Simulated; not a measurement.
# C2H8AlClSi at 8 levels of theory: results, times and hardware

C2H8AlClSi (SMILES [SiH3][AlH][CH2]CCl) has 13 atoms, and is taken here as neutral and with spin multiplicity 1. A run at the CCSD(T)/def2-TZVPP level (300 basis functions) took 4.8 min, on 4 threads of an Arm Neoverse V1.

Neighbour distances include: Al–Si 2.46 Å, C–Cl 1.80 Å, Al–C 1.97 Å, C–C 1.50 Å. Single points, run with an electronic-structure code. Each one ran with 4 threads of an Arm Neoverse V1.

| Method | Basis | Energy (hartree) | Correlation energy (hartree) | HOMO–LUMO gap (eV) | Dipole (D) | Wall time | Notes |
| --- | --- | --- | --- | --- | --- | --- | --- |
| PBE-D4 | def2-TZVPP (300 functions) | −1072.60594 | – | 3.62 | 1.70 | 3.6 s | also forces |
| r²SCAN-D4 | def2-TZVPP (300 functions) | −1073.05670 | – | 4.11 | 1.85 | 6.5 s | also forces |
| B3LYP-D4 | def2-TZVPP (300 functions) | −1073.27653 | – | 5.10 | 1.80 | 8.0 s | also forces |
| PBE0-D4 | def2-TZVPP (300 functions) | −1072.71169 | – | 5.50 | – | 4.9 s |  |
| ωB97X-V | def2-TZVPP (300 functions) | −1073.01738 | – | 9.65 | – | 12 s |  |
| B2PLYP | def2-TZVPP (300 functions) | −1072.74071 | – | – | – | 8.5 s | 17 frozen orbitals |
| MP2 | def2-QZVPP (564 functions) | −1071.62264 | −0.80134 | – | – | 37 s | 17 frozen orbitals |
| CCSD(T) | def2-TZVPP (300 functions) | −1071.63929 | −0.85044 | – | – | 4.8 min | 17 frozen orbitals |

On like hardware and at like settings, r²SCAN-D4/def2-TZVPP took about 1.8 times as long as PBE-D4/def2-TZVPP, and B3LYP-D4/def2-TZVPP about 2.2 times. No ratio to PBE-D4/def2-TZVPP is drawn for the other higher levels, since the runs differ in settings.

The CCSD(T)/def2-TZVPP run was launched with `dft run in.yaml --threads 4 --pin off --events-out ev --progress --plain --max-ram 10444MiB`.

Each time is the wall time of a single run on a shared host, where other jobs can slow it. The times of the program are those of a development build of December 2026. Unless noted, its times include a search for a lower state from other starts. Results belong to these settings; their convergence is not shown here.
